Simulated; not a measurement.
# Timings for C2Nb2: PBE, CCSD(T) and more

C2Nb2 has 4 atoms, and is taken here as neutral and with spin multiplicity 1. A run at the CCSD(T)/def2-TZVPP level (174 basis functions) took 71 s, on 4 threads of an Arm Neoverse V1, building on an earlier run.

Neighbour distances: Nb–Nb 2.52 Å, Nb–C 1.91 Å. Single points, computed with an electronic-structure code. Settings: no search from other starts. Each run used 4 threads of an Arm Neoverse V1.

| Method | Basis | Energy (hartree) | Correlation energy (hartree) | HOMO–LUMO gap (eV) | Dipole (D) | Wall time | Notes |
| --- | --- | --- | --- | --- | --- | --- | --- |
| BLYP-D4 | def2-TZVP (142 functions) | −189.98730 | – | 1.16 | – | 1.8 s | core potential; started from an earlier run |
| PBE-D4 | def2-TZVP (142 functions) | −190.00503 | – | 1.21 | – | 1.4 s | core potential; started from an earlier run |
| r²SCAN-D4 | def2-TZVP (142 functions) | −190.03910 | – | 1.42 | 2.29 | 3.6 s | core potential; started from an earlier run; also forces |
| HF | STO-3G (64 functions) | −7506.51342 | – | 7.42 | – | 0.80 s |  |
| HSE06-D4 | def2-TZVP (142 functions) | −189.89350 | – | 1.73 | – | 1.8 s | core potential; started from an earlier run |
| PBE0-D4 | def2-TZVP (142 functions) | −189.89669 | – | 2.44 | – | 1.6 s | core potential; started from an earlier run |
| ωB97M-V | def2-TZVP (142 functions) | −189.77640 | – | 5.41 | – | 11 s | core potential; started from an earlier run |
| PBE-QIDH | def2-TZVP (142 functions) | −189.76035 | – | – | – | 3.3 s | 2 frozen orbitals; core potential; started from an earlier run |
| MP2 | def2-TZVP (142 functions) | −189.50102 | −1.28992 | – | – | 3.1 s | 2 frozen orbitals; core potential; started from an earlier run |
| RPA@PBE | def2-TZVP (142 functions) | −189.76374 | −1.61232 | – | – | 4.4 s | 2 frozen orbitals; core potential; started from an earlier run |
| CCSD(T) | def2-TZVPP (174 functions) | −189.55401 | −1.33779 | – | – | 71 s | 2 frozen orbitals; core potential; started from an earlier run |

No ratio to PBE-D4/def2-TZVP is drawn for the higher levels, because of different settings or a start from an earlier run.

The CCSD(T)/def2-TZVPP run was launched with `dft run in.yaml --threads 4 --pin off --events-out ev --progress --plain --max-ram 3916MiB`.

Each time is the wall time of a single run on a host shared with other jobs, which makes it rough. The program was a development build of December 2026, and later builds may differ in speed. The results hold for the settings shown, and need not be converged.
